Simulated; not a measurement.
How long does CCSD(T) take for C2H2N2Sn?

C2H2N2Sn has 7 atoms, and is taken here with a charge of +1 and with spin multiplicity 2. A run at the CCSD(T)/def2-TZVPP level (202 basis functions) needed 25 s, on one NVIDIA H100 GPU and 2 threads of an AMD EPYC 7R13 (Zen 3). Every run below took under five minutes.

Neighbour distances: Sn–C 2.10 Å, C–N 1.15 Å, Sn–H 1.69 Å. Single points, computed with an electronic-structure code. Settings: unrestricted; core potential.

Method     Basis                       Energy (hartree)  Correlation energy (hartree)  Wall time  Hardware                                            Notes
PBE-D4     def2-TZVPP (202 functions)  −400.59043        –                             22 s       2 threads, AMD EPYC 7R13 (Zen 3)
r²SCAN-D4  def2-TZVPP (202 functions)  −400.77977        –                             54 s       2 threads, AMD EPYC 7R13 (Zen 3)
B3LYP-D4   def2-TZVPP (202 functions)  −400.88195        –                             28 s       2 threads, AMD EPYC 7R13 (Zen 3)
PBE0-D4    def2-TZVPP (202 functions)  −400.57838        –                             20 s       2 threads, AMD EPYC 7R13 (Zen 3)
ωB97M-V    def2-TZVPP (202 functions)  −400.68096        –                             59 s       2 threads, AMD EPYC 7R13 (Zen 3)
B2PLYP     def2-TZVPP (202 functions)  −400.44176        –                             52 s       2 threads, AMD EPYC 7R13 (Zen 3)                    8 frozen orbitals
MP2        def2-QZVPP (370 functions)  −399.95353        −1.16761                      56 s       1 × NVIDIA H100 + 2 threads, AMD EPYC 7R13 (Zen 3)  8 frozen orbitals
CCSD(T)    def2-TZVPP (202 functions)  −399.76372        −0.98682                      25 s       1 × NVIDIA H100 + 2 threads, AMD EPYC 7R13 (Zen 3)  8 frozen orbitals

No ratio to PBE-D4/def2-TZVPP is drawn for the higher levels, because of different hardware or settings or searches for a lower state. The T1 diagnostic reaches 0.048, so coupled cluster is less dependable here than usual.

The CCSD(T)/def2-TZVPP run was launched with:
    dft run in.yaml --threads 2 --pin off --events-out ev --progress --plain --max-ram 22528MiB --backend cuda --devices 0, --max-vram 18GiB

Each time is the wall time of a single run on a shared host, where other jobs can slow it. Other jobs may have used the GPU too. The program was a development build of December 2026, and later builds may differ in speed. Unless noted, its times include a search for a lower state from other starts. Results belong to these settings; their convergence is not shown here.
